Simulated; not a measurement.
# The cost of calculations on C4H5BrN2Si

C4H5BrN2Si (SMILES [SiH3]c1nccc(Br)n1) has 13 atoms, and is taken here as neutral and with spin multiplicity 1. A run at the CCSD(T)/def2-SVP level (159 basis functions) finished in 2.6 min, on 2 threads of an Intel Xeon at 2.5 GHz (Skylake/Cascade Lake). Every run below took under five minutes.

Neighbour distances include: C–Br 1.90 Å, Si–C 1.90 Å, C–N 1.32 to 1.35 Å, C–C 1.39 to 1.40 Å. Single points, computed with an electronic-structure code. Hardware for each run: 2 threads of an Intel Xeon at 2.5 GHz (Skylake/Cascade Lake).

| Method | Basis | Energy (hartree) | Correlation energy (hartree) | Wall time | Notes |
| --- | --- | --- | --- | --- | --- |
| MP2 | def2-TZVPP (346 functions) | −3126.12817 | −1.40994 | 59 s | 20 frozen orbitals |
| CCSD(T) | def2-SVP (159 functions) | −3125.25041 | −1.24698 | 2.6 min | 20 frozen orbitals |

No ratio is drawn from the two times, since the runs differ in settings.

Another geometry was used too. Neighbour distances include: C–Br 1.91 Å, Si–C 1.90 Å, C–N 1.31 to 1.33 Å, C–C 1.39 Å. Single point, computed with an electronic-structure code. Settings: def2-SVP (159 functions); no search from other starts. r²SCAN-D4 took 9.0 s on 2 threads of an Intel Xeon at 2.5 GHz (Skylake/Cascade Lake). Result: energy −3127.78746 hartree, HOMO–LUMO gap 4.01 eV.

The CCSD(T)/def2-SVP run was launched with `dft run input.yaml --threads 2 --pin off --max-ram 5220MiB --events-out events.jsonl --progress --plain --runs-dir runs`.

Times are wall-clock times, each measured once on a host shared with other jobs, which makes it rough. The times of the program are those of a development build of December 2026. Unless noted, its times include a search for a lower state from other starts. Results belong to these settings; their convergence is not shown here.
